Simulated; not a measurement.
# How long does CCSD(T) take for Sr4?

Sr4 has 4 atoms, and is taken here with a charge of −1 and with spin multiplicity 4, which need not be its ground state. A run at the CCSD(T)/def2-TZVPD level (132 basis functions) took 56 s, on 4 threads of an Arm Neoverse V2, building on an earlier run.

Neighbour distances: Sr–Sr 3.88 to 4.16 Å. Single points, run with an electronic-structure code. Settings: unrestricted; no search from other starts. Each one ran with 4 threads of an Arm Neoverse V2.

| Method | Basis | Energy (hartree) | Correlation energy (hartree) | Wall time | Notes |
| --- | --- | --- | --- | --- | --- |
| PBE | def2-TZVPD (132 functions) | −122.80692 | – | 9.5 s | core potential; started from an earlier run |
| revPBE | def2-TZVPD (132 functions) | −122.91418 | – | 9.5 s | core potential; started from an earlier run |
| B97M-V | def2-TZVPD (132 functions) | −122.87607 | – | 62 s | core potential; started from an earlier run |
| r²SCAN | def2-TZVPD (132 functions) | −122.84365 | – | 24 s | core potential; started from an earlier run |
| HF | STO-3G (88 functions) | −12396.09799 | – | 4.4 s |  |
| LC-ωPBE | def2-TZVPD (132 functions) | −122.85587 | – | 13 s | core potential; started from an earlier run |
| PBE0 | def2-TZVPD (132 functions) | −122.77740 | – | 7.0 s | core potential; started from an earlier run |
| PBE-QIDH | def2-TZVPD (132 functions) | −122.55141 | – | 9.0 s | no frozen orbitals; core potential; started from an earlier run |
| RPA@PBE | def2-TZVPD (132 functions) | −122.43858 | −1.08852 | 7.0 s | no frozen orbitals; core potential; started from an earlier run |
| CCSD(T) | def2-TZVPD (132 functions) | −122.13147 | −0.72301 | 56 s | no frozen orbitals; core potential; started from an earlier run |

No ratio to PBE/def2-TZVPD is drawn for the higher levels, because of different settings or a start from an earlier run. The highest filled level lies above zero in at least one run, where the extra charge is then held only by the finite basis. ⟨S²⟩ of the unrestricted determinant reaches 5.31, against 3.75 for a pure spin state. The T1 diagnostic reaches 0.078, so coupled cluster is less dependable here than usual.

The CCSD(T)/def2-TZVPD run was launched with `dft run in.yaml --threads 4 --pin off --events-out ev --progress --plain --max-ram 3916MiB`.

Times are wall-clock times, each measured once on a host shared with other jobs, which makes it rough. The times of the program are those of a development build of December 2026. The results hold for the settings shown, and need not be converged.
